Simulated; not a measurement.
# The cost of calculations on CH3FOSn

CH3FOSn (SMILES FC[O][SnH]) has 7 atoms, and is taken here as neutral and with spin multiplicity 1. A run at the r²SCAN-D4/def2-SVP level (83 basis functions) finished in 4.5 s, on 2 threads of an AMD EPYC (Zen 3). Every run below took under ten seconds.

Neighbour distances include: Sn–O 2.08 Å, C–F 1.38 Å, C–O 1.35 Å, Sn–H 1.89 Å. Single points, run with an electronic-structure code. Hardware for each run: 2 threads of an AMD EPYC (Zen 3).

| Method | Basis | Energy (hartree) | Wall time | Notes |
| --- | --- | --- | --- | --- |
| r²SCAN-D4 | def2-SVP (83 functions) | −429.06918 | 4.5 s | no search from other starts; core potential |
| HF | STO-3G (45 functions) | −6174.26592 | 1.9 s |  |

No ratio is drawn from the two times, since the runs differ in settings.

The r²SCAN-D4/def2-SVP run was launched with `dft run input.yaml --threads 2 --pin off --max-ram 4350MiB --events-out events.jsonl --progress --plain --runs-dir runs`.

Each time is the wall time of a single run on a host shared with other jobs, which makes it rough. The times of the program are those of a development build of December 2026. Unless noted, its times include a search for a lower state from other starts. The results hold for the settings shown, and need not be converged.
